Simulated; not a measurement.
# BSiP: results and run times by method

BSiP has 3 atoms, and is taken here with a charge of +1 and with spin multiplicity 2. A run at the CCSDT(Q)/cc-pVTZ level (98 basis functions) finished in 34 s, on one NVIDIA H100 GPU and 2 threads of an AMD EPYC 7R13 (Zen 3). Every run below took under five minutes.

Neighbour distances: Si–P 2.13 Å, B–P 1.81 Å, B–Si 2.03 Å. Single points, run with an electronic-structure code.

| Method | Basis | Energy (hartree) | Correlation energy (hartree) | Wall time | Hardware | Notes |
| --- | --- | --- | --- | --- | --- | --- |
| PBE | cc-pVTZ (98 functions) | −654.95008 | – | 9.5 s | 1 × NVIDIA H100 + 2 threads, AMD EPYC 7R13 (Zen 3) | unrestricted |
| r²SCAN | cc-pVTZ (98 functions) | −655.21959 | – | 8.5 s | 1 × NVIDIA H100 + 2 threads, AMD EPYC 7R13 (Zen 3) | unrestricted |
| HF | cc-pVTZ (98 functions) | −653.98421 | – | 6.5 s | 1 thread, AMD EPYC 7R13 (Zen 3) | unrestricted |
| B3LYP | cc-pVTZ (98 functions) | −655.32102 | – | 9.0 s | 1 × NVIDIA H100 + 2 threads, AMD EPYC 7R13 (Zen 3) | unrestricted |
| PBE0 | cc-pVTZ (98 functions) | −654.99931 | – | 7.5 s | 1 × NVIDIA H100 + 2 threads, AMD EPYC 7R13 (Zen 3) | unrestricted |
| ωB97M-V | cc-pVTZ (98 functions) | −655.24205 | – | 8.5 s | 1 × NVIDIA H100 + 2 threads, AMD EPYC 7R13 (Zen 3) | unrestricted |
| B2PLYP | cc-pVTZ (98 functions) | −655.02018 | – | 13 s | 1 × NVIDIA H100 + 2 threads, AMD EPYC 7R13 (Zen 3) | 11 frozen orbitals; unrestricted |
| RPA@PBE | cc-pVTZ (98 functions) | −654.47122 | −0.53012 | 11 s | 1 × NVIDIA H100 + 2 threads, AMD EPYC 7R13 (Zen 3) | 11 frozen orbitals; unrestricted |
| CCSD(T) | cc-pVTZ (98 functions) | −654.31222 | −0.32800 | 20 s | 1 × NVIDIA H100 + 2 threads, AMD EPYC 7R13 (Zen 3) | 11 frozen orbitals; unrestricted |
| CCSD(T) | def2-QZVPP (197 functions) | −654.34035 | −0.34566 | 4.1 min | 4 threads, Arm Neoverse V1 | 11 frozen orbitals; unrestricted |
| CCSDT(Q) | cc-pVTZ (98 functions) | −654.31932 | −0.35627 | 34 s | 1 × NVIDIA H100 + 2 threads, AMD EPYC 7R13 (Zen 3) | 11 frozen orbitals; restricted open-shell |

No ratio to PBE/cc-pVTZ is drawn for the higher levels, because of different hardware or settings or searches for a lower state. ⟨S²⟩ of the unrestricted determinant reaches 1.56, against 0.75 for a pure spin state. The T1 diagnostic reaches 0.091, so coupled cluster is less dependable here than usual.

The CCSDT(Q)/cc-pVTZ run was launched with `dft run in.yaml --threads 2 --pin off --events-out ev --progress --plain --max-ram 24576MiB --backend cuda --devices 0, --max-vram 18GiB`.

Each time is the wall time of a single run on a shared host, where other jobs can slow it. Other jobs may have used the GPU too. The program was a development build of December 2026, and later builds may differ in speed. Unless noted, its times include a search for a lower state from other starts. The results hold for the settings shown, and need not be converged.
